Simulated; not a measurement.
How long does r²SCAN take for CH3NaO2?

CH3NaO2 has 7 atoms, and is taken here as neutral and with spin multiplicity 1. A run at the r²SCAN-D4/def2-SVP level (72 basis functions) finished in 1.4 s, on 1 thread of an Intel Xeon Platinum 8488C (Sapphire Rapids).

Neighbour distances include: Na–O 2.17 Å, Na–C 2.95 Å, C–O 1.21 to 1.29 Å, Na–H 1.62 Å. Single points, run with an electronic-structure code. Each run used 1 thread of an Intel Xeon Platinum 8488C (Sapphire Rapids).

Method     Basis                    Energy (hartree)  Wall time  Notes
r²SCAN-D4  def2-SVP (72 functions)  −352.30613        1.4 s      no search from other starts
HF         STO-3G (27 functions)    −346.58391        0.14 s

No cost ratio is given, since the runs differ in settings.

The r²SCAN-D4/def2-SVP run was launched with:
    dft run input.yaml --threads 1 --pin off --max-ram 2610MiB --events-out events.jsonl --progress --plain --runs-dir runs

Times are wall-clock times, each measured once on a host shared with other jobs, which makes it rough. The program was a development build of December 2026, and later builds may differ in speed. Unless noted, its times include a search for a lower state from other starts. Results belong to these settings; their convergence is not shown here.
